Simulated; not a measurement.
The cost of calculations on CHNSi2

CHNSi2 (SMILES N1=C2[SiH]=[Si]12) has 5 atoms, and is taken here as neutral and with spin multiplicity 1. A run at the CCSD(T)/def2-TZVPP level (160 basis functions) needed 17 s, on 1 thread of an Intel Xeon 6975P-C (Granite Rapids).

Neighbour distances include: Si–Si 2.46 Å, Si–N 1.91 Å, Si–C 1.86 to 1.96 Å, C–N 1.23 Å. Single points, computed with an electronic-structure code. Each one ran with 1 thread of an Intel Xeon 6975P-C (Granite Rapids).

Method   Basis                       Energy (hartree)  Correlation energy (hartree)  HOMO–LUMO gap (eV)  Dipole (D)  Wall time  Notes
PBE0     def2-TZVPD (169 functions)  −672.05135        –                             3.79                1.61        3.6 s      also forces
CCSD(T)  def2-TZVPP (160 functions)  −671.32020        −0.60861                      –                   –           17 s       12 frozen orbitals

No ratio is drawn from the two times, since the runs differ in settings.

Another geometry was used too. Neighbour distances include: Si–Si 2.36 Å, Si–N 1.84 Å, Si–C 1.90 to 2.08 Å, C–N 1.23 Å. Single point, computed with an electronic-structure code. Settings: def2-SVP (69 functions); no search from other starts. r²SCAN-D4 took 1.0 s on 1 thread of an Intel Xeon 6975P-C (Granite Rapids). Result: energy −671.97687 hartree, HOMO–LUMO gap 1.67 eV.

The CCSD(T)/def2-TZVPP run was launched with:
    dft run input.yaml --threads 1 --pin off --max-ram 2610MiB --events-out events.jsonl --progress --plain --runs-dir runs

Each time is the wall time of a single run on a host shared with other jobs, which makes it rough. The times of the program are those of a development build of December 2026. Unless noted, its times include a search for a lower state from other starts. Results belong to these settings; their convergence is not shown here.
